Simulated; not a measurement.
SnGeC2 at 2 levels of theory: results, times and hardware

The system is a periodic cell of composition SnGeC2. A run at the HSE06 level (64 atoms, 1×1×1 k mesh) finished in 20 s, on one NVIDIA GB300 GPU and 8 threads of an Arm Neoverse V2.

Cell: 64 atoms, space group P1, edges of 9.600 Å, angles of 90°, 13.83 Å³ per atom. Single point with forces, populations and analysis of states, computed with an electronic-structure code. Settings: plane waves to 420 eV with PAW; a 1×1×1 k mesh; no spin polarisation. HSE06 took 20 s on one NVIDIA GB300 GPU and 8 threads of an Arm Neoverse V2. Result: largest force 0.132 eV/Å.

At one k point in this cell, the results of HSE06 may be off.

Starting cell: 64 atoms, space group P1, edges of 9.599 Å, angles of 90°, 13.82 Å³ per atom. Relaxation of the atoms and part of the cell, run with an electronic-structure code. Further output: populations. Settings: plane waves to 420 eV with PAW; a 1×1×1 shifted k mesh; no spin polarisation; symmetry off. PBEsol took 6.1 s on one NVIDIA GB300 GPU and 8 threads of an Arm Neoverse V2. Result: relaxed volume 13.83 Å³/atom, gap 2.16 eV.

The HSE06 run was launched with:
    dft run in.yaml --threads 8 --pin off --max-ram 118750MiB --runs-dir r --events-out ev --progress --plain --backend cuda --devices 0,

Times are wall-clock times, each measured once on a host shared with other jobs, which makes it rough. Other jobs may have used the GPU too. The program was a development build of December 2026, and later builds may differ in speed. Gaps are read on the k mesh, which can miss the band edges. Results belong to these settings; their convergence is not shown here.
